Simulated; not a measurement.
The cost of calculations on WHOCl5

WHOCl5 has 8 atoms, and is taken here with a charge of +1 and with spin multiplicity 2. A run at the CCSD(T)/def2-TZVPP level (311 basis functions) took 5.5 min, on one NVIDIA H100 GPU and 2 threads of an AMD EPYC 7R13 (Zen 3). Every run below took under ten minutes.

Neighbour distances: W–Cl 2.28 to 2.33 Å, W–O 1.85 Å, O–H 0.96 Å. Single points, computed with an electronic-structure code. Settings: unrestricted; core potential. Each run used one NVIDIA H100 GPU and 2 threads of an AMD EPYC 7R13 (Zen 3).

Method     Basis                       Energy (hartree)  Correlation energy (hartree)  Wall time  Notes
PBE-D4     def2-TZVPP (311 functions)  −2442.97287       –                             69 s
r²SCAN-D4  def2-TZVPP (311 functions)  −2443.77378       –                             41 s
B3LYP-D4   def2-TZVPP (311 functions)  −2444.00098       –                             58 s
PBE0-D4    def2-TZVPP (311 functions)  −2443.04932       –                             34 s
ωB97M-V    def2-TZVPP (311 functions)  −2443.63077       –                             2.4 min
B2PLYP     def2-TZVPP (311 functions)  −2443.07123       –                             87 s       26 frozen orbitals
MP2        def2-QZVPP (518 functions)  −2441.17113       −1.88158                      3.0 min    26 frozen orbitals
CCSD(T)    def2-TZVPP (311 functions)  −2441.04326       −1.82434                      5.5 min    26 frozen orbitals

No ratio to PBE-D4/def2-TZVPP is drawn for the higher levels, because of different settings or searches for a lower state.

The CCSD(T)/def2-TZVPP run was launched with:
    dft run in.yaml --threads 2 --pin off --events-out ev --progress --plain --max-ram 32768MiB --backend cuda --devices 0, --max-vram 18GiB

Times are wall-clock times, each measured once on a shared host, where other jobs can slow it. Other jobs may have used the GPU too. The times of the program are those of a development build of December 2026. Unless noted, its times include a search for a lower state from other starts. The results hold for the settings shown, and need not be converged.
